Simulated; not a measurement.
# Timings for C4H8BFN2: r²SCAN and PBE0

C4H8BFN2 (SMILES C=C[B-](F)(C#N)[NH2+]C) has 16 atoms, and is taken here as neutral and with spin multiplicity 3, which need not be its ground state. A run at the PBE0/def2-SVPD level (227 basis functions) took 9.0 s, on 4 threads of an Arm Neoverse V1.

Neighbour distances include: B–F 1.39 Å, C–N 1.16 to 1.48 Å, C–C 1.34 Å, B–N 1.68 Å. Single point, run with an electronic-structure code. Settings: def2-SVPD (227 functions); unrestricted. PBE0 took 9.0 s on 4 threads of an Arm Neoverse V1. Result: energy −390.62842 hartree.

Another geometry was used too. Neighbour distances include: B–F 1.39 Å, C–N 1.15 to 1.46 Å, C–C 1.32 Å, B–N 1.69 Å. Single point, computed with an electronic-structure code. Settings: def2-SVP (152 functions); unrestricted; no search from other starts. r²SCAN-D4 took 4.2 s on 4 threads of an Arm Neoverse V1. Result: energy −390.83244 hartree.

The PBE0/def2-SVPD run was launched with `dft run input.yaml --threads 4 --pin off --max-ram 7830MiB --events-out events.jsonl --progress --plain --runs-dir runs`.

Each time is the wall time of a single run on a shared host, where other jobs can slow it. The program was a development build of December 2026, and later builds may differ in speed. Unless noted, its times include a search for a lower state from other starts. Results belong to these settings; their convergence is not shown here.
